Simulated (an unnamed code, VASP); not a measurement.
Na2PbSe: PBE and r²SCAN

The system is a crystal of composition Na2PbSe. A run at the r²SCAN level (4 atoms, 10×10×6 k mesh) finished in 75 s in the unnamed code, on 1 thread of an Arm Neoverse N1.

Starting cell: 8 atoms, space group Cm, edges of 3.951, 3.951 and 13.415 Å, angles of 90.9°, 90.9° and 89.9°, 26.17 Å³ per atom. Relaxation of cell and atoms, computed with VASP 6.6.1. Settings: plane waves to 500 eV with PAW (Na_pv, Pb_d, Se); an 8×8×4 k mesh; no spin polarisation; PBE with 1 MPI rank on an AMD EPYC (Zen 5). Result: relaxed volume 26.23 Å³/atom, no gap.

Another cell: 4 atoms, space group P4/mmm, edges of 3.965, 3.965 and 6.451 Å, angles of 90°, 25.35 Å³ per atom. Single point with forces and stress, computed with the unnamed code. Settings: plane waves to 500 eV with PAW; a 10×10×6 k mesh; no spin polarisation. r²SCAN took 75 s on 1 thread of an Arm Neoverse N1. Result: no gap, pressure −1.0 GPa, largest force 0.052 eV/Å.

The r²SCAN run was launched with:
    dft run input.yaml --threads 1 --pin off --max-ram 2560MiB --backend cpu --events-out ev --progress --plain --runs-dir out

Times are wall-clock times, each measured once on a shared host, where other jobs can slow it. The times of the unnamed code are those of a development build of December 2026. The results hold for the settings shown, and need not be converged.
